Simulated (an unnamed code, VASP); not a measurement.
# TiGa7As8: LDA and HSE06

The system is a supercell of composition TiGa7As8. A relaxation of the atoms at the HSE06 level (16 atoms, 2×2×2 k mesh) needed 15 min in the unnamed code, on 8 threads of an Intel Xeon 6975P-C (Granite Rapids).

Starting cell: 16 atoms, edges of 8.036 Å, angles of 60°, 22.93 Å³ per atom. Relaxation of the atoms, computed with the unnamed code. Further output: populations and fields on a grid. Settings: plane waves to 420 eV with PAW; a 2×2×2 k mesh; spin-polarised. HSE06 took 15 min on 8 threads of an Intel Xeon 6975P-C (Granite Rapids). Result: gap 0.95 eV, net moment 1.00 μB.

Another structure of this composition: 16 atoms, edges of 7.924 Å, angles of 60°, 21.99 Å³ per atom. Single point with forces, stress and populations, run with VASP 6.6.1. Settings: plane waves to 400 eV with PAW (As, Ga_d, Ti_sv); a 4×4×4 k mesh; spin-polarised. LDA result: no gap, pressure 0.9 GPa, largest force 0.016 eV/Å, net moment 0.75 μB.

The HSE06 run was launched with `dft run input.yaml --threads 8 --pin off --max-ram 20480MiB --backend cpu --events-out ev --progress --plain --runs-dir out`.

Each time is the wall time of a single run on a host shared with other jobs, which makes it rough. The unnamed code was a development build of December 2026, and later builds may differ in speed. With spin, its times can include a search for a lower state. Gaps lie between the cell's highest filled and lowest empty level on the k mesh. Some runs may not have reached the lowest state. Results belong to these settings; their convergence is not shown here.
